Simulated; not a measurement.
# C3H2FO at 2 levels of theory: results, times and hardware

C3H2FO (SMILES O[CH+]C#CF) has 7 atoms, and is taken here with a charge of +1 and with spin multiplicity 1. A run at the r²SCAN-D4/def2-SVP level (80 basis functions) took 2.9 s, on 1 thread of an Intel Xeon at 2.5 GHz (Skylake/Cascade Lake). Every run below took under ten seconds.

Neighbour distances include: C–F 1.24 Å, C–O 1.25 Å, C–C 1.22 to 1.38 Å, O–H 0.98 Å. Single points, computed with an electronic-structure code. Each one ran with 1 thread of an Intel Xeon at 2.5 GHz (Skylake/Cascade Lake).

| Method | Basis | Energy (hartree) | Wall time | Notes |
| --- | --- | --- | --- | --- |
| r²SCAN-D4 | def2-SVP (80 functions) | −289.80403 | 2.9 s | no search from other starts |
| HF | STO-3G (27 functions) | −284.90185 | 0.41 s |  |

No cost ratio is given, since the runs differ in settings.

The r²SCAN-D4/def2-SVP run was launched with `dft run input.yaml --threads 1 --pin off --max-ram 2610MiB --events-out events.jsonl --progress --plain --runs-dir runs`.

Times are wall-clock times, each measured once on a host shared with other jobs, which makes it rough. The times of the program are those of a development build of December 2026. Unless noted, its times include a search for a lower state from other starts. The results hold for the settings shown, and need not be converged.
